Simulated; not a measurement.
# The cost of calculations on CH2ClFOZn

CH2ClFOZn has 7 atoms, and is taken here with a charge of −1 and with spin multiplicity 2. A run at the B3LYP5/def2-TZVPP level (227 basis functions) took 3.3 s, on 4 threads of an Intel Xeon Platinum 8488C (Sapphire Rapids). Every run below took under ten seconds.

Neighbour distances include: Zn–F 1.75 Å, Zn–C 1.95 Å, C–Cl 1.84 Å, C–O 1.38 Å. Single points, run with an electronic-structure code. Each run used 4 threads of an Intel Xeon Platinum 8488C (Sapphire Rapids).

| Method | Basis | Energy (hartree) | Wall time | Notes |
| --- | --- | --- | --- | --- |
| B3LYP5 | def2-TZVPP (227 functions) | −2453.87444 | 3.3 s | unrestricted; no search from other starts |
| ωB97 | def2-mTZVP (123 functions) | −2454.15698 | 4.3 s | restricted open-shell |

No cost ratio is given, since the runs differ in settings.

The B3LYP5/def2-TZVPP run was launched with `dft run in.yaml --threads 4 --pin off --events-out ev --progress --plain --max-ram 10444MiB`.

Times are wall-clock times, each measured once on a host shared with other jobs, which makes it rough. The program was a development build of December 2026, and later builds may differ in speed. Unless noted, its times include a search for a lower state from other starts. Results belong to these settings; their convergence is not shown here.
